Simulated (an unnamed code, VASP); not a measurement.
# BN at 9 levels of theory: results, times and hardware

The system is a crystal of composition BN. A run at the G₀W₀@PBE level (2 atoms, 8×8×8 k mesh) needed 11 s in the unnamed code, on one NVIDIA H100 GPU and 2 threads of an AMD EPYC 7R13 (Zen 3).

Cell: 2 atoms, space group Fm-3m, edges of 2.469 Å, angles of 60°, 5.32 Å³ per atom. Single points, computed with the unnamed code. Settings: an 8×8×8 k mesh; no spin polarisation.

| Method | Basis | Gap (eV) | Pressure (GPa) | Wall time | Hardware | Notes |
| --- | --- | --- | --- | --- | --- | --- |
| PBE | PAW, 420 eV | 1.34 | 3.9 | 0.23 s | 4 threads, Arm Neoverse V1 | also forces and stress |
| r²SCAN | PAW, 500 eV | 1.49 | 0.0 | 0.64 s | 4 threads, Arm Neoverse N1 | also forces and stress |
| HF | PAW, 420 eV | 9.14 | −10.1 | 20 s | 2 threads, Arm Neoverse V1 | also forces, stress and bands on a path |
| HSE06 | PAW, 420 eV | 2.33 | −8.4 | 19 s | 2 threads, Arm Neoverse V1 | also forces, stress and bands on a path |
| PBE0 | PAW, 420 eV | 3.07 | −8.5 | 18 s | 2 threads, Arm Neoverse V1 | also forces, stress, bands on a path and fields on a grid |
| G₀W₀@HSE06 | PAW, 420 eV | 2.25 | – | 18 s | 1 × NVIDIA H100 + 2 threads, AMD EPYC 7R13 (Zen 3) | 58 empty bands; screening to 180 eV; contour deformation |
| G₀W₀@PBE | PAW, 420 eV | 2.00 | – | 11 s | 1 × NVIDIA H100 + 2 threads, AMD EPYC 7R13 (Zen 3) | 113 empty bands; screening to 260 eV; contour deformation |
| G₀W₀@PBE0 | PAW, 420 eV | 2.38 | – | 17 s | 1 × NVIDIA H100 + 2 threads, AMD EPYC 7R13 (Zen 3) | 58 empty bands; screening to 180 eV; contour deformation |

At the same numerical settings on the same kind of machine, HSE06 took about as long as HF. No ratio to HF is drawn for the other higher levels, since the runs differ in hardware or settings. The gap is 0.99 eV wider with HSE06 than with PBE. The 2.25 eV of G₀W₀@HSE06 is a quasiparticle gap; its starting point has 2.33 eV.

The cell is the same as above. Single points, run with VASP 6.6.1. Settings: no spin polarisation.

| Method | Basis | k mesh | Gap (eV) | Pressure (GPa) | Hardware | Notes |
| --- | --- | --- | --- | --- | --- | --- |
| LDA | PAW (B, N), 520 eV | 6×6×6 | 1.34 | −10.4 | 1 MPI rank, Intel Xeon 6975P-C (Granite Rapids) |  |
| r²SCAN | PAW (B, N), 520 eV | 6×6×6 | 1.32 | 0.3 | 1 MPI rank, Intel Xeon 6975P-C (Granite Rapids) |  |
| HF | PAW (B, N), 520 eV | 8×8×8 | 9.15 | −9.6 | 1 MPI rank, Intel Xeon Platinum 8259CL (Cascade Lake) |  |
| HSE06 | PAW (B, N), 520 eV | 6×6×6 | 2.17 | −8.2 | 1 MPI rank, Intel Xeon 6975P-C (Granite Rapids) |  |
| G₀W₀@PBE | PAW (B_GW, N_GW), 500 eV | 6×6×6 | 1.63 | – | 1 MPI rank, Intel Xeon 6975P-C (Granite Rapids) | 44 bands; screening to 140 eV; PRECFOCK = Fast |

From LDA to HSE06 the gap goes from 1.34 to 2.17 eV. The 1.63 eV of G₀W₀@PBE is a quasiparticle gap; its starting point has 1.18 eV. r²SCAN, HF and HSE06 include a first step with PBE.

The starting cell is the same as above. Relaxation of cell and atoms, run with VASP 6.6.1. Settings: plane waves to 600 eV with PAW (B, N); an 8×8×8 k mesh; no spin polarisation; HSE06 with 1 MPI rank on an AMD EPYC 9R45 (Zen 5). Result: relaxed volume 5.22 Å³/atom, gap 2.49 eV.

HSE06 includes a first step with PBE.

Starting cell: 2 atoms, space group Fm-3m, edges of 2.477 Å, angles of 60°, 5.38 Å³ per atom. Relaxations of cell and atoms, computed with VASP 6.6.1. Settings: plane waves to 600 eV with PAW (B, N); a 12×12×12 k mesh; no spin polarisation. Hardware for each run: 1 MPI rank on an Intel Xeon Platinum 8375C (Ice Lake).

| Method | Relaxed volume (Å³/atom) | Gap (eV) |
| --- | --- | --- |
| LDA | 5.18 | 1.55 |
| r²SCAN | 5.33 | 1.32 |

The cell relaxes to 5.33 Å³ per atom with r²SCAN, against 5.18 with LDA. r²SCAN includes a first step with PBE.

Each step of the r²SCAN (VASP, relaxation) run was launched with `mpirun -np 1 vasp_std > vasp.out`.

Times are wall-clock times, each measured once on a shared host, where other jobs can slow it. Other jobs may have used the GPU too. The unnamed code was a development build of December 2026, and later builds may differ in speed. Gaps are read on the k mesh, which can miss the band edges. The results hold for the settings shown, and need not be converged.
